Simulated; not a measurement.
# The cost of calculations on CH3SSe

CH3SSe has 6 atoms, and is taken here with a charge of −1 and with spin multiplicity 1. A run at the CCSD(T)/def2-TZVPPD level (196 basis functions) took 77 s, on 2 threads of an Arm Neoverse V2.

Neighbour distances: C–Se 2.02 Å, C–S 1.77 Å, Se–H 1.49 Å, C–H 1.09 Å. Single points, computed with an electronic-structure code. Settings: def2-TZVPPD (196 functions). Each one ran with 2 threads of an Arm Neoverse V2.
- PBE-D4: 2.1 s; energy −2839.14273 hartree
- r²SCAN-D4: 4.6 s; energy −2839.65801 hartree
- B3LYP-D4: 3.7 s; energy −2839.78834 hartree
- PBE0-D4: 3.1 s; energy −2839.25271 hartree, HOMO–LUMO gap 3.70 eV
- ωB97M-V: 10 s; energy −2839.53919 hartree
- CCSD(T) (15 frozen orbitals): 77 s; energy −2837.72834 hartree, correlation energy −0.70224 hartree

With matching settings and hardware, r²SCAN-D4 took about 2.2 times as long as PBE-D4, ωB97M-V about 4.8 times and CCSD(T) about 37 times.

The CCSD(T) run was launched with `dft run in.yaml --threads 2 --pin off --events-out ev --progress --plain --max-ram 4352MiB`.

Each time is the wall time of a single run on a host shared with other jobs, which makes it rough. The times of the program are those of a development build of December 2026. Unless noted, its times include a search for a lower state from other starts. The results hold for the settings shown, and need not be converged.
